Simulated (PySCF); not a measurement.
# The cost of calculations on C4HF3N2OS

C4HF3N2OS (SMILES O=C(c1cnsn1)C(F)(F)F) has 12 atoms, and is taken here as neutral and with spin multiplicity 1. An NMR calculation at the PBE0/pcSseg-1 level (199 basis functions) needed 36 s in PySCF, on 1 thread of an Arm Neoverse V1.

Neighbour distances include: N–S 1.60 to 1.63 Å, C–F 1.33 to 1.34 Å, C–O 1.20 Å, C–N 1.31 to 1.33 Å. NMR calculations with field gradients, run with PySCF 2.14.0 (with in-house routines). Settings: pcSseg-1 (199 functions); density fitting. Hardware for each run: 1 thread of an Arm Neoverse V1.

| Method | Mean C shielding (ppm) | Mean H shielding (ppm) | HOMO–LUMO gap (eV) | Wall time | Notes |
| --- | --- | --- | --- | --- | --- |
| OLYP | 33.3 | 22.46 | 3.09 | 37 s | also a triplet excitation |
| PBE0 | 31.2 | 22.24 | 5.66 | 36 s |  |

No ratio is drawn from the two times, since the runs differ in settings.

Each time is the wall time of a single run on a host shared with other jobs, which makes it rough. The results hold for the settings shown, and need not be converged.
